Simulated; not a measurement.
# Timings for C3H7GaO: LDA, CCSD(T) and more

C3H7GaO (SMILES CC1O[CH]1[GaH2]) has 12 atoms, and is taken here as neutral and with spin multiplicity 1. A run at the CCSD(T)/def2-TZVPP level (270 basis functions) took 86 s, on 4 threads of an AMD EPYC 9R45 (Zen 5). Every run below took under five minutes.

Neighbour distances include: Ga–C 1.97 Å, C–O 1.41 to 1.44 Å, C–C 1.48 to 1.50 Å, Ga–H 1.57 Å. Single points, run with an electronic-structure code. Each one ran with 4 threads of an AMD EPYC 9R45 (Zen 5).

| Method | Basis | Energy (hartree) | Correlation energy (hartree) | HOMO–LUMO gap (eV) | Dipole (D) | Wall time | Notes |
| --- | --- | --- | --- | --- | --- | --- | --- |
| LDA | def2-TZVPP (270 functions) | −2113.93617 | – | 3.17 | – | 0.60 s |  |
| revPBE-D4 | def2-TZVPP (270 functions) | −2118.44714 | – | 3.37 | – | 0.90 s |  |
| B97M-V | def2-TZVPP (270 functions) | −2118.23316 | – | 3.79 | – | 3.6 s |  |
| r²SCAN-D4 | def2-TZVPP (270 functions) | −2118.49796 | – | 3.85 | 1.64 | 1.9 s | also forces |
| HSE06-D4 | def2-TZVPP (270 functions) | −2118.13379 | – | 4.81 | – | 1.5 s |  |
| PBE0-D4 | def2-TZVPP (270 functions) | −2118.14564 | – | 5.59 | – | 1.4 s |  |
| r²SCAN0-D4 | def2-TZVPP (270 functions) | −2118.44836 | – | 5.94 | – | 2.0 s |  |
| PBE-QIDH | def2-TZVPP (270 functions) | −2117.77198 | – | – | – | 2.5 s | 13 frozen orbitals |
| MP2 | def2-QZVPP (527 functions) | −2117.11496 | −1.27333 | – | – | 12 s | 13 frozen orbitals |
| RPA@PBE | def2-TZVPP (270 functions) | −2117.28669 | −1.56710 | – | – | 2.7 s | 13 frozen orbitals |
| CCSD(T) | def2-TZVPP (270 functions) | −2116.83816 | −1.04598 | – | – | 86 s | 13 frozen orbitals |

At the same numerical settings on the same kind of machine, PBE-QIDH/def2-TZVPP took about 0.69 times as long as B97M-V/def2-TZVPP, RPA@PBE/def2-TZVPP about 0.75 times and CCSD(T)/def2-TZVPP about 24 times. A ratio under one can come from fewer iterations or a quieter host. No ratio to B97M-V/def2-TZVPP is drawn for MP2/def2-QZVPP, since the runs differ in settings.

The CCSD(T)/def2-TZVPP run was launched with `dft run in.yaml --threads 4 --pin off --events-out ev --progress --plain --max-ram 10444MiB`.

Each time is the wall time of a single run on a shared host, where other jobs can slow it. The program was a development build of December 2026, and later builds may differ in speed. Unless noted, its times include a search for a lower state from other starts. The results hold for the settings shown, and need not be converged.
